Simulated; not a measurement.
# C4H2BrN3: results and run times by method

C4H2BrN3 (SMILES N#Cc1c[nH]nc1Br) has 10 atoms, and is taken here as neutral and with spin multiplicity 1. A run at the CCSD(T)/def2-SVP level (140 basis functions) took 67 s, on 2 threads of an Arm Neoverse V2. Every run below took under five minutes.

Neighbour distances include: C–Br 1.85 Å, N–N 1.33 Å, C–N 1.16 to 1.34 Å, C–C 1.39 to 1.43 Å. Single points, computed with an electronic-structure code. Each one ran with 2 threads of an Arm Neoverse V2.

| Method | Basis | Energy (hartree) | Correlation energy (hartree) | Wall time | Notes |
| --- | --- | --- | --- | --- | --- |
| MP2 | def2-TZVPP (293 functions) | −2889.94788 | −1.47679 | 17 s | 16 frozen orbitals |
| CCSD(T) | def2-SVP (140 functions) | −2889.07728 | −1.28360 | 67 s | 16 frozen orbitals |

No cost ratio is given, since the runs differ in settings.

Another geometry was used too. Neighbour distances include: C–Br 1.86 Å, N–N 1.33 Å, C–N 1.15 to 1.34 Å, C–C 1.39 to 1.42 Å. Single point, computed with an electronic-structure code. Settings: def2-SVP (140 functions); no search from other starts. r²SCAN-D4 took 3.6 s on 2 threads of an Arm Neoverse V2. Result: energy −2891.26879 hartree, HOMO–LUMO gap 5.07 eV.

The CCSD(T)/def2-SVP run was launched with `dft run input.yaml --threads 2 --pin off --max-ram 5220MiB --events-out events.jsonl --progress --plain --runs-dir runs`.

Each time is the wall time of a single run on a shared host, where other jobs can slow it. The times of the program are those of a development build of December 2026. Unless noted, its times include a search for a lower state from other starts. The results hold for the settings shown, and need not be converged.
